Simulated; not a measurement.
# What PBE0 and CCSD(T) cost for BSi2H3F

BSi2H3F has 7 atoms, and is taken here with a charge of −1 and with spin multiplicity 1. A run at the CCSD(T)/def2-SVPD level (115 basis functions) took 4.2 s, on 2 threads of an Intel Xeon 6975P-C (Granite Rapids). Every run below took under ten seconds.

Neighbour distances include: Si–Si 2.21 Å, Si–F 1.70 Å, B–Si 1.94 to 2.03 Å, Si–H 1.51 to 1.74 Å. Single points, run with an electronic-structure code. Each one ran with 2 threads of an Intel Xeon 6975P-C (Granite Rapids).
- PBE0 (def2-TZVPD, 190 functions; also forces): 3.9 s; energy −705.22639 hartree, HOMO–LUMO gap 4.66 eV
- MP2 (def2-TZVPPD, 224 functions; 12 frozen orbitals): 3.0 s; energy −704.42916 hartree, correlation energy −0.63028 hartree
- CCSD(T) (def2-SVPD, 115 functions; 12 frozen orbitals): 4.2 s; energy −704.02263 hartree, correlation energy −0.57447 hartree

No ratio to PBE0/def2-TZVPD is drawn for MP2/def2-TZVPPD or CCSD(T)/def2-SVPD, since the runs differ in settings.

The CCSD(T)/def2-SVPD run was launched with `dft run input.yaml --threads 2 --pin off --max-ram 4350MiB --events-out events.jsonl --progress --plain --runs-dir runs`.

Times are wall-clock times, each measured once on a shared host, where other jobs can slow it. The program was a development build of December 2026, and later builds may differ in speed. Unless noted, its times include a search for a lower state from other starts. Results belong to these settings; their convergence is not shown here.
